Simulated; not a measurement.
# How long does r²SCAN take for K3Sc?

The system is a crystal of composition K3Sc. A relaxation of cell and atoms at the r²SCAN level (4 atoms, 4×4×4 k mesh) took 35 s, on 1 thread of an Intel Xeon 6975P-C (Granite Rapids).

Starting cell: 4 atoms, space group Pm-3m, edges of 5.017 Å, angles of 90°, 31.58 Å³ per atom. Relaxations of cell and atoms, computed with an electronic-structure code. Settings: a 4×4×4 k mesh; no spin polarisation.

| Method | Basis | Relaxed volume (Å³/atom) | Gap (eV) | Wall time | Hardware |
| --- | --- | --- | --- | --- | --- |
| PBE | PAW, 420 eV | 52.71 | none | 11 s | 1 thread, AMD EPYC 9B14 (Zen 4) |
| r²SCAN | PAW, 500 eV | 52.55 | none | 35 s | 1 thread, Intel Xeon 6975P-C (Granite Rapids) |

No ratio is drawn from the two times, since the runs differ in hardware and settings.

The r²SCAN run was launched with `dft run input.yaml --threads 1 --pin off --max-ram 2560MiB --backend cpu --events-out ev --progress --plain --runs-dir out`.

Each time is the wall time of a single run on a shared host, where other jobs can slow it. The times of the program are those of a development build of December 2026. Results belong to these settings; their convergence is not shown here.
